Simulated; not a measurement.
# How long does ωB97M-V take for AlSiH3O4Cl2?

AlSiH3O4Cl2 has 11 atoms, and is taken here as neutral and with spin multiplicity 3, which need not be its ground state. A run at the ωB97M-V/aug-cc-pVTZ level (453 basis functions) needed 7.1 min, on 8 threads of an AMD EPYC.

Neighbour distances include: Al–Cl 2.10 Å, Al–Si 2.61 Å, Si–O 1.62 to 1.75 Å, Al–O 1.78 to 1.95 Å. Single point, run with an electronic-structure code. Settings: def2-SVPD (218 functions); unrestricted. PBE0 took 57 s on 2 threads of an Intel Xeon 6975P-C (Granite Rapids). Result: energy −1753.69616 hartree.

Another geometry was used too. Neighbour distances include: Al–Cl 2.09 Å, Al–Si 2.57 Å, Si–O 1.60 to 1.72 Å, Al–O 1.76 to 1.95 Å. Single point, computed with an electronic-structure code. Settings: aug-cc-pVTZ (453 functions); restricted open-shell. ωB97M-V took 7.1 min on 8 threads of an AMD EPYC. Result: energy −1755.23549 hartree.

The ωB97M-V/aug-cc-pVTZ run was launched with `dft run in.yaml --threads 8 --pin off --events-out ev --progress --plain --max-ram 20889MiB`.

Each time is the wall time of a single run on a host shared with other jobs, which makes it rough. The program was a development build of December 2026, and later builds may differ in speed. Unless noted, its times include a search for a lower state from other starts. The results hold for the settings shown, and need not be converged.
